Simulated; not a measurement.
The cost of calculations on ScZn

The system is a crystal of composition ScZn. A relaxation of cell and atoms at the r²SCAN level (2 atoms, 10×10×10 k mesh) took 20 s, on 1 thread of an Arm Neoverse V1. Every run below took under a minute.

Starting cell: 2 atoms, space group Pm-3m, edges of 3.350 Å, angles of 90°, 18.80 Å³ per atom. Relaxations of cell and atoms, computed with an electronic-structure code. Settings: no spin polarisation.

Method  Basis        k mesh    Relaxed volume (Å³/atom)  Gap (eV)  Wall time  Hardware
PBE     PAW, 420 eV  16×16×16  18.82                     none      24 s       1 thread, Arm Neoverse V1
r²SCAN  PAW, 500 eV  10×10×10  18.49                     none      20 s       1 thread, Arm Neoverse V1
r²SCAN  PAW, 500 eV  14×14×14  18.48                     none      25 s       1 thread, AMD EPYC 7R43 (Zen 3)

No ratio to PBE is drawn for r²SCAN (10×10×10 mesh) or r²SCAN (14×14×14 mesh), since the runs differ in hardware or settings.

The r²SCAN (10×10×10 mesh) run was launched with:
    dft run input.yaml --threads 1 --pin off --max-ram 3072MiB --backend cpu --events-out ev --progress --plain --runs-dir out

Each time is the wall time of a single run on a host shared with other jobs, which makes it rough. The times of the program are those of a development build of December 2026. Results belong to these settings; their convergence is not shown here.
